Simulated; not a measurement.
What PBE and CCSD(T) cost for B2N3

B2N3 has 5 atoms, and is taken here with a charge of −1 and with spin multiplicity 1. A run at the CCSD(T)/def2-TZVPPD level (185 basis functions) took 24 s, on 4 threads of an Arm Neoverse V2, building on an earlier run. Every run below took under a minute.

Neighbour distances: N–N 1.74 Å, B–N 1.35 to 1.39 Å, B–B 1.68 Å. Single points, computed with an electronic-structure code. Settings: no search from other starts; started from an earlier run. Hardware for each run: 4 threads of an Arm Neoverse V2.

Method        Basis                        Energy (hartree)  Correlation energy (hartree)  HOMO–LUMO gap (eV)  Wall time  Notes
PBE-D4        def2-TZVPD (185 functions)   −213.73279        –                             1.83                1.2 s      also forces
r²SCAN-D4     def2-TZVPD (185 functions)   −213.86114        –                             2.28                1.9 s
CAM-B3LYP-D4  def2-TZVPD (185 functions)   −213.87402        –                             6.02                1.4 s
PBE0-D4       def2-TZVPD (185 functions)   −213.72064        –                             3.86                1.4 s
ωB97X-V       def2-TZVPD (185 functions)   −213.90306        –                             7.73                3.3 s
CCSD(T)       def2-TZVPPD (185 functions)  −213.52949        −0.84150                      –                   24 s       5 frozen orbitals

No ratio to PBE-D4/def2-TZVPD is drawn for the higher levels, since the runs differ in settings. The highest filled level lies above zero in at least one run, where the extra charge is then held only by the finite basis.

The CCSD(T)/def2-TZVPPD run was launched with:
    dft run in.yaml --threads 4 --pin off --events-out ev --progress --plain --max-ram 3916MiB

Each time is the wall time of a single run on a host shared with other jobs, which makes it rough. The program was a development build of December 2026, and later builds may differ in speed. Results belong to these settings; their convergence is not shown here.
